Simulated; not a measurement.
# Li2Y2Sn at 2 levels of theory: results, times and hardware

The system is a crystal of composition Li2Y2Sn. A run at the r²SCAN level (5 atoms, 8×8×10 k mesh) needed 33 s, on 1 thread of an Intel Xeon 6975P-C (Granite Rapids). Every run below took under five minutes.

Cell: 5 atoms, space group Cmmm, edges of 7.976, 7.976 and 3.517 Å, angles of 90°, 90° and 147°, 24.36 Å³ per atom. Single points with forces and stress, computed with an electronic-structure code. Settings: an 8×8×10 k mesh; no spin polarisation. Hardware for each run: 1 thread of an Intel Xeon 6975P-C (Granite Rapids).

| Method | Basis | Gap (eV) | Pressure (GPa) | Largest force (eV/Å) | Wall time | Notes |
| --- | --- | --- | --- | --- | --- | --- |
| PBE | PAW, 420 eV | none | 0.0 | 0.007 | 67 s | also bands on a path, DOS, Bader charges, populations and fields on a grid |
| r²SCAN | PAW, 500 eV | none | 0.0 | 0.030 | 33 s |  |

No cost ratio is given, since the runs differ in settings.

The r²SCAN run was launched with `dft run input.yaml --threads 1 --pin off --max-ram 2560MiB --backend cpu --events-out ev --progress --plain --runs-dir out`.

Times are wall-clock times, each measured once on a host shared with other jobs, which makes it rough. The program was a development build of December 2026, and later builds may differ in speed. Results belong to these settings; their convergence is not shown here.
